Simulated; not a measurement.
# CH7NSiZn at 2 levels of theory: results, times and hardware

CH7NSiZn (SMILES C[SiH2][Zn][NH2]) has 11 atoms, and is taken here as neutral and with spin multiplicity 3, which need not be its ground state. A run at the B3LYP/aug-pcseg-2 level (384 basis functions) took 4.0 min, on 4 threads of an Intel Xeon at 2.5 GHz. Every run below took under five minutes.

Neighbour distances include: Zn–Si 2.35 Å, Zn–N 1.82 Å, Si–C 1.89 Å, Si–H 1.49 Å. Single points with forces, computed with an electronic-structure code. Each one ran with 4 threads of an Intel Xeon at 2.5 GHz.

| Method | Basis | Energy (hartree) | Dipole (D) | Wall time | Notes |
| --- | --- | --- | --- | --- | --- |
| r²SCAN-D4 | 6-31G (72 functions) | −2165.30286 | 3.02 | 30 s | unrestricted |
| B3LYP | aug-pcseg-2 (384 functions) | −2165.99055 | 1.90 | 4.0 min | restricted open-shell |

No cost ratio is given, since the runs differ in settings.

The B3LYP/aug-pcseg-2 run was launched with `dft run in.yaml --threads 4 --pin off --events-out ev --progress --plain --max-ram 10444MiB`.

Each time is the wall time of a single run on a host shared with other jobs, which makes it rough. The times of the program are those of a development build of December 2026. Unless noted, its times include a search for a lower state from other starts. Results belong to these settings; their convergence is not shown here.
